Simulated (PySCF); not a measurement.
# C4H8F2O2Si at 2 levels of theory: results, times and hardware

C4H8F2O2Si (SMILES FC(F)C1CCO[SiH2]O1) has 17 atoms, and is taken here as neutral and with spin multiplicity 1. An NMR calculation at the PBE0/pcSseg-1 level (200 basis functions) needed 25 s in PySCF, on 1 thread of an Arm Neoverse V2. Every run below took under a minute.

Neighbour distances include: Si–O 1.66 to 1.68 Å, C–F 1.35 to 1.36 Å, C–O 1.40 to 1.41 Å, C–C 1.52 to 1.53 Å. NMR calculations, run with PySCF 2.14.0 (with in-house routines). Settings: pcSseg-1 (200 functions); density fitting. Hardware for each run: 1 thread of an Arm Neoverse V2.

| Method | Mean C shielding (ppm) | Mean H shielding (ppm) | HOMO–LUMO gap (eV) | Wall time | Notes |
| --- | --- | --- | --- | --- | --- |
| KT3 | 110.2 | 27.23 | 6.36 | 37 s |  |
| PBE0 | 112.8 | 27.09 | 8.66 | 25 s | continuum solvent, dimethylsulfoxide |

No ratio is drawn from the two times, since the runs differ in settings.

Times are wall-clock times, each measured once on a shared host, where other jobs can slow it. Results belong to these settings; their convergence is not shown here.
